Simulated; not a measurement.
# Timings for MoN2: PBEsol, r²SCAN and more

The system is a crystal of composition MoN2. A relaxation of cell and atoms at the r²SCAN level (6 atoms, 8×8×7 k mesh) finished in 85 s, on 2 threads of an AMD EPYC 9R45 (Zen 5).

Starting cell: 6 atoms, space group C2/m, edges of 5.681, 5.681 and 4.185 Å, angles of 111°, 111° and 38.4°, 12.95 Å³ per atom. Relaxations of cell and atoms, computed with an electronic-structure code. Settings: an 8×8×7 k mesh; no spin polarisation. Each run used 2 threads of an AMD EPYC 9R45 (Zen 5).

| Method | Basis | Relaxed volume (Å³/atom) | Gap (eV) | Wall time | Notes |
| --- | --- | --- | --- | --- | --- |
| PBEsol | PAW, 420 eV | 11.55 | none | 2.0 min | also fields on a grid |
| revPBE | PAW, 420 eV | 13.03 | none | 48 s | also fields on a grid |
| r²SCAN | PAW, 500 eV | 12.51 | none | 85 s |  |

No ratio to PBEsol is drawn for r²SCAN, since the runs differ in settings.

The r²SCAN run was launched with `dft run input.yaml --threads 2 --pin off --max-ram 5632MiB --backend cpu --events-out ev --progress --plain --runs-dir out`.

Times are wall-clock times, each measured once on a host shared with other jobs, which makes it rough. The times of the program are those of a development build of December 2026. Results belong to these settings; their convergence is not shown here.
